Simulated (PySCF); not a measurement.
The cost of calculations on C7H14S2Si

C7H14S2Si (SMILES [SiH3]SC1CC2CC(S)C1C2) has 24 atoms, and is taken here as neutral and with spin multiplicity 1. An NMR calculation at the CAM-B3LYP/6-31G* level (180 basis functions) needed 51 s in PySCF, on 1 thread of an AMD EPYC 7B13 (Zen 3). Every run below took under five minutes.

Neighbour distances include: Si–S 2.15 Å, C–S 1.82 to 1.83 Å, C–C 1.53 to 1.54 Å, S–H 1.33 Å. NMR calculations, computed with PySCF 2.14.0 (with in-house routines). Settings: 6-31G* (180 functions); density fitting. Each one ran with 1 thread of an AMD EPYC 7B13 (Zen 3).

Method     Mean C shielding (ppm)  Mean H shielding (ppm)  HOMO–LUMO gap (eV)  Wall time
BP86       146.7                   29.31                   4.49                65 s
CAM-B3LYP  152.7                   29.59                   8.84                51 s

At the same numerical settings on the same kind of machine, CAM-B3LYP took about 0.79 times as long as BP86. A ratio under one can come from fewer iterations or a quieter host.

Each time is the wall time of a single run on a host shared with other jobs, which makes it rough. Results belong to these settings; their convergence is not shown here.
